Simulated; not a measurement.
# How long does CCSD(T) take for CH6F2GeSi?

CH6F2GeSi (SMILES F[CH2][GeH]([F])[SiH3]) has 11 atoms, and is taken here as neutral and with spin multiplicity 1. A run at the CCSD(T)/def2-TZVPP level (267 basis functions) took 4.3 s, on one NVIDIA H100 GPU and 2 threads of an AMD EPYC 7R13 (Zen 3). Every run below took under a minute.

Neighbour distances include: Ge–Si 2.39 Å, Ge–F 1.75 Å, Ge–C 1.98 Å, C–F 1.39 Å. Single points, computed with an electronic-structure code.

| Method | Basis | Energy (hartree) | Correlation energy (hartree) | HOMO–LUMO gap (eV) | Dipole (D) | Wall time | Hardware | Notes |
| --- | --- | --- | --- | --- | --- | --- | --- | --- |
| PBE-D4 | def2-TZVPP (267 functions) | −2607.32578 | – | 5.37 | 0.75 | 4.1 s | 2 threads, AMD EPYC 7R13 (Zen 3) | also forces |
| r²SCAN-D4 | def2-TZVPP (267 functions) | −2607.89281 | – | 5.91 | 0.77 | 6.5 s | 2 threads, AMD EPYC 7R13 (Zen 3) | also forces |
| B3LYP-D4 | def2-TZVPP (267 functions) | −2608.12200 | – | 7.11 | 0.78 | 8.5 s | 2 threads, AMD EPYC 7R13 (Zen 3) | also forces |
| PBE0-D4 | def2-TZVPP (267 functions) | −2607.41488 | – | 7.54 | – | 6.0 s | 2 threads, AMD EPYC 7R13 (Zen 3) |  |
| ωB97M-V | def2-TZVPP (267 functions) | −2607.81507 | – | 11.48 | 0.79 | 18 s | 2 threads, AMD EPYC 7R13 (Zen 3) | also forces |
| B2PLYP | def2-TZVPP (267 functions) | −2607.39937 | – | – | – | 11 s | 2 threads, AMD EPYC 7R13 (Zen 3) | 17 frozen orbitals |
| MP2 | def2-QZVPP (510 functions) | −2606.12482 | −1.38409 | – | – | 3.1 s | 1 × NVIDIA H100 + 2 threads, AMD EPYC 7R13 (Zen 3) | 17 frozen orbitals |
| CCSD(T) | def2-TZVPP (267 functions) | −2605.80396 | −1.12522 | – | – | 4.3 s | 1 × NVIDIA H100 + 2 threads, AMD EPYC 7R13 (Zen 3) | 17 frozen orbitals |

With matching settings and hardware, r²SCAN-D4/def2-TZVPP took about 1.6 times as long as PBE-D4/def2-TZVPP, and ωB97M-V/def2-TZVPP about 4.4 times. No ratio to PBE-D4/def2-TZVPP is drawn for some of the others, since the runs differ in hardware or settings.

Neighbour distances at the start include: Ge–Si 2.40 Å, Ge–F 1.77 Å, Ge–C 1.99 Å, C–F 1.40 Å. Geometry optimisation, computed with an electronic-structure code. Settings: def2-TZVP (214 functions). PBE0-D4 took 25 s on one NVIDIA H100 GPU and 2 threads of an AMD EPYC 7R13 (Zen 3). Result: energy −2607.41339 hartree, dipole 0.79 D.

The CCSD(T)/def2-TZVPP run was launched with `dft run in.yaml --threads 2 --pin off --events-out ev --progress --plain --max-ram 22528MiB --backend cuda --devices 0, --max-vram 18GiB`.

Times are wall-clock times, each measured once on a host shared with other jobs, which makes it rough. Other jobs may have used the GPU too. The times of the program are those of a development build of December 2026. Unless noted, its times include a search for a lower state from other starts. The results hold for the settings shown, and need not be converged.
